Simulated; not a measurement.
# How long does CCSD(T) take for CH6B3I?

CH6B3I (SMILES BBCBI) has 11 atoms, and is taken here as neutral and with spin multiplicity 1. A run at the CCSD(T)/def2-TZVPP level (258 basis functions) took 4.2 min, on 4 threads of an Arm Neoverse V2.

Neighbour distances include: B–I 2.13 Å, B–C 1.54 to 1.58 Å, B–B 1.64 Å, C–H 1.09 to 1.10 Å. Single points, run with an electronic-structure code. Settings: core potential. Each run used 4 threads of an Arm Neoverse V2.

| Method | Basis | Energy (hartree) | Correlation energy (hartree) | HOMO–LUMO gap (eV) | Dipole (D) | Wall time | Notes |
| --- | --- | --- | --- | --- | --- | --- | --- |
| LDA | def2-TZVPP (258 functions) | −412.29717 | – | 3.12 | – | 1.3 s |  |
| BLYP-D4 | def2-TZVPP (258 functions) | −413.87470 | – | 3.26 | – | 2.3 s |  |
| B97M-V | def2-TZVPP (258 functions) | −414.00709 | – | 3.81 | – | 11 s |  |
| r²SCAN-D4 | def2-TZVPP (258 functions) | −414.02037 | – | 3.79 | 1.48 | 5.5 s | also forces |
| HSE06-D4 | def2-TZVPP (258 functions) | −413.82961 | – | 4.49 | – | 3.2 s |  |
| LC-ωPBE | def2-TZVPP (258 functions) | −413.92372 | – | 10.07 | – | 2.8 s |  |
| PBE0-D4 | def2-TZVPP (258 functions) | −413.84026 | – | 5.27 | – | 3.1 s |  |
| PBE-QIDH | def2-TZVPP (258 functions) | −413.66155 | – | – | – | 6.5 s | 8 frozen orbitals |
| MP2 | def2-QZVPP (490 functions) | −413.26811 | −1.16471 | – | – | 23 s | 8 frozen orbitals |
| RPA@PBE | def2-TZVPP (258 functions) | −413.52052 | −1.47481 | – | – | 7.0 s | 8 frozen orbitals |
| CCSD(T) | def2-TZVPP (258 functions) | −413.11065 | −1.01376 | – | – | 4.2 min | 8 frozen orbitals |

On like hardware and at like settings, PBE-QIDH/def2-TZVPP took about 5.0 times as long as LDA/def2-TZVPP, RPA@PBE/def2-TZVPP about 5.4 times and CCSD(T)/def2-TZVPP about 190 times. No ratio to LDA/def2-TZVPP is drawn for r²SCAN-D4/def2-TZVPP or MP2/def2-QZVPP, since the runs differ in settings.

Times are wall-clock times, each measured once on a host shared with other jobs, which makes it rough. The program was a development build of December 2026, and later builds may differ in speed. Unless noted, its times include a search for a lower state from other starts. Results belong to these settings; their convergence is not shown here.
